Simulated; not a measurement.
# How long does CCSD(T) take for ZnAlH2OF?

ZnAlH2OF (SMILES [OH][Al]([F])[ZnH]) has 6 atoms, and is taken here as neutral and with spin multiplicity 1. A run at the CCSD(T)/def2-TZVPP level (196 basis functions) needed 92 s, on 2 threads of an Arm Neoverse V1. Every run below took under five minutes.

Neighbour distances include: Zn–Al 2.48 Å, Al–F 1.66 Å, Al–O 1.69 Å, Zn–H 1.56 Å. Single points, run with an electronic-structure code. Each one ran with 2 threads of an Arm Neoverse V1.

| Method | Basis | Energy (hartree) | Correlation energy (hartree) | HOMO–LUMO gap (eV) | Dipole (D) | Wall time | Notes |
| --- | --- | --- | --- | --- | --- | --- | --- |
| LDA | def2-TZVPP (196 functions) | −2193.19035 | – | 3.70 | – | 1.4 s |  |
| BLYP-D4 | def2-TZVPP (196 functions) | −2198.39780 | – | 3.73 | – | 2.7 s |  |
| B97M-V | def2-TZVPP (196 functions) | −2197.84073 | – | 4.04 | – | 11 s |  |
| r²SCAN-D4 | def2-TZVPP (196 functions) | −2198.19608 | – | 4.17 | 0.63 | 6.0 s | also forces |
| HSE06-D4 | def2-TZVPP (196 functions) | −2197.76005 | – | 4.73 | – | 4.0 s |  |
| PBE0-D4 | def2-TZVPP (196 functions) | −2197.77544 | – | 5.49 | – | 3.7 s |  |
| r²SCAN0-D4 | def2-TZVPP (196 functions) | −2198.12673 | – | 5.74 | – | 7.0 s |  |
| B2PLYP | def2-TZVPP (196 functions) | −2197.82167 | – | – | – | 6.5 s | 16 frozen orbitals |
| MP2 | def2-QZVPP (344 functions) | −2196.62573 | −1.16163 | – | – | 18 s | 16 frozen orbitals |
| RPA@PBE | def2-TZVPP (196 functions) | −2196.84506 | −1.51416 | – | – | 6.0 s | 16 frozen orbitals |
| CCSD(T) | def2-TZVPP (196 functions) | −2196.47875 | −1.07184 | – | – | 92 s | 16 frozen orbitals |

With matching settings and hardware, B2PLYP/def2-TZVPP took about 4.5 times as long as LDA/def2-TZVPP, RPA@PBE/def2-TZVPP about 4.1 times and CCSD(T)/def2-TZVPP about 63 times. No ratio to LDA/def2-TZVPP is drawn for r²SCAN-D4/def2-TZVPP or MP2/def2-QZVPP, since the runs differ in settings.

The CCSD(T)/def2-TZVPP run was launched with `dft run in.yaml --threads 2 --pin off --events-out ev --progress --plain --max-ram 4352MiB`.

Each time is the wall time of a single run on a host shared with other jobs, which makes it rough. The program was a development build of December 2026, and later builds may differ in speed. Unless noted, its times include a search for a lower state from other starts. Results belong to these settings; their convergence is not shown here.
